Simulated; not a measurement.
# How long does MP2 take for C4H6F4N2Sn?

C4H6F4N2Sn has 17 atoms, and is taken here as neutral and with spin multiplicity 1. A run at the MP2/def2-SVP level (196 basis functions) finished in 2.9 s, on 4 threads of an AMD EPYC 9R14 (Zen 4), building on an earlier run. Every run below took under a minute.

Neighbour distances include: Sn–F 1.96 Å, Sn–N 2.33 Å, C–N 1.16 Å, C–C 1.45 Å. Single points, computed with an electronic-structure code. Each one ran with 4 threads of an AMD EPYC 9R14 (Zen 4).

| Method | Basis | Energy (hartree) | Correlation energy (hartree) | HOMO–LUMO gap (eV) | Dipole (D) | Wall time | Notes |
| --- | --- | --- | --- | --- | --- | --- | --- |
| LDA | def2-TZVP (396 functions) | −874.40334 | – | 5.03 | – | 2.4 s | no search from other starts; core potential; started from an earlier run |
| PBE-D4 | def2-TZVP (396 functions) | −878.91911 | – | 5.02 | – | 3.4 s | no search from other starts; core potential; started from an earlier run |
| r²SCAN-D4 | def2-TZVP (396 functions) | −879.38727 | – | 5.72 | 0.07 | 8.0 s | no search from other starts; core potential; started from an earlier run; also forces |
| PBE0-D4 | def2-TZVP (396 functions) | −878.92288 | – | 8.15 | – | 7.5 s | no search from other starts; core potential; started from an earlier run |
| ωB97M-V | def2-TZVP (396 functions) | −879.37619 | – | 12.89 | – | 17 s | no search from other starts; core potential; started from an earlier run |
| B2GP-PLYP | STO-3G (83 functions) | −6619.38055 | – | – | – | 1.7 s | 28 frozen orbitals |
| MP2 | def2-SVP (196 functions) | −876.26295 | −1.72077 | – | – | 2.9 s | 14 frozen orbitals; no search from other starts; core potential; started from an earlier run |
| RPA@HSE06 | STO-3G (83 functions) | −6616.73204 | −0.79737 | – | – | 2.1 s | 28 frozen orbitals; no search from other starts |

No ratio to PBE-D4/def2-TZVP is drawn for the higher levels, because of different settings or a start from an earlier run.

The MP2/def2-SVP run was launched with `dft run in.yaml --threads 4 --pin off --events-out ev --progress --plain --max-ram 6963MiB`.

Times are wall-clock times, each measured once on a host shared with other jobs, which makes it rough. The program was a development build of December 2026, and later builds may differ in speed. Unless noted, its times include a search for a lower state from other starts. Results belong to these settings; their convergence is not shown here.
